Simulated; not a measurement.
# C5H5F: results and run times by method

C5H5F (SMILES FC1C=CC=C1) has 11 atoms, and is taken here as neutral and with spin multiplicity 1. A run at the CCSD(T)/def2-SVP level (109 basis functions) needed 45 s, on 2 threads of an AMD EPYC (Zen 3). Every run below took under a minute.

Neighbour distances: C–F 1.37 Å, C–C 1.34 to 1.50 Å, C–H 1.09 to 1.11 Å. Single points, run with an electronic-structure code. Each one ran with 2 threads of an AMD EPYC (Zen 3).

| Method | Basis | Energy (hartree) | Correlation energy (hartree) | Wall time | Notes |
| --- | --- | --- | --- | --- | --- |
| MP2 | def2-TZVPP (256 functions) | −292.78837 | −1.03775 | 32 s | 6 frozen orbitals |
| CCSD(T) | def2-SVP (109 functions) | −292.32120 | −0.90858 | 45 s | 6 frozen orbitals |

No ratio is drawn from the two times, since the runs differ in settings.

Another geometry was used too. Neighbour distances: C–F 1.37 Å, C–C 1.34 to 1.50 Å, C–H 1.07 to 1.10 Å. Single point, run with an electronic-structure code. Settings: def2-SVP (109 functions); no search from other starts. r²SCAN-D4 took 3.6 s on 2 threads of an AMD EPYC (Zen 3). Result: energy −292.94544 hartree, HOMO–LUMO gap 3.70 eV.

The CCSD(T)/def2-SVP run was launched with `dft run input.yaml --threads 2 --pin off --max-ram 5220MiB --events-out events.jsonl --progress --plain --runs-dir runs`.

Each time is the wall time of a single run on a host shared with other jobs, which makes it rough. The program was a development build of December 2026, and later builds may differ in speed. Unless noted, its times include a search for a lower state from other starts. Results belong to these settings; their convergence is not shown here.
